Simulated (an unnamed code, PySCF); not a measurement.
# C4H8S2Si: results and run times by method

C4H8S2Si (SMILES C#CCS[SiH2]SC) has 15 atoms, and is taken here as neutral and with spin multiplicity 1. An NMR calculation at the PBE0/pcSseg-1 level (180 basis functions) finished in PySCF.

Neighbour distances include: Si–S 2.13 to 2.14 Å, C–S 1.81 to 1.85 Å, C–C 1.20 to 1.44 Å, Si–H 1.45 to 1.46 Å. Single points, computed with the unnamed code. Each run used 4 threads of an Arm Neoverse V1.

| Method | Basis | Energy (hartree) | Wall time | Notes |
| --- | --- | --- | --- | --- |
| r²SCAN-D4 | def2-SVP (150 functions) | −1242.44965 | 2.5 s | no search from other starts |
| HF | STO-3G (55 functions) | −1226.19624 | 0.24 s |  |

No ratio is drawn from the two times, since the runs differ in settings.

Neighbour distances include: Si–S 2.13 to 2.14 Å, C–S 1.81 to 1.85 Å, C–C 1.20 to 1.44 Å, Si–H 1.45 to 1.46 Å. NMR calculation with field gradients, run with PySCF 2.14.0 (with in-house routines). Settings: pcSseg-1 (180 functions); density fitting; PBE0. Result: mean C shielding 137.4 ppm, mean H shielding 28.53 ppm, HOMO–LUMO gap 6.58 eV.

The r²SCAN-D4/def2-SVP run was launched with `dft run input.yaml --threads 4 --pin off --max-ram 7830MiB --events-out events.jsonl --progress --plain --runs-dir runs`.

Each time is the wall time of a single run on a shared host, where other jobs can slow it. The unnamed code was a development build of December 2026, and later builds may differ in speed. Unless noted, its times include a search for a lower state from other starts. Results belong to these settings; their convergence is not shown here.
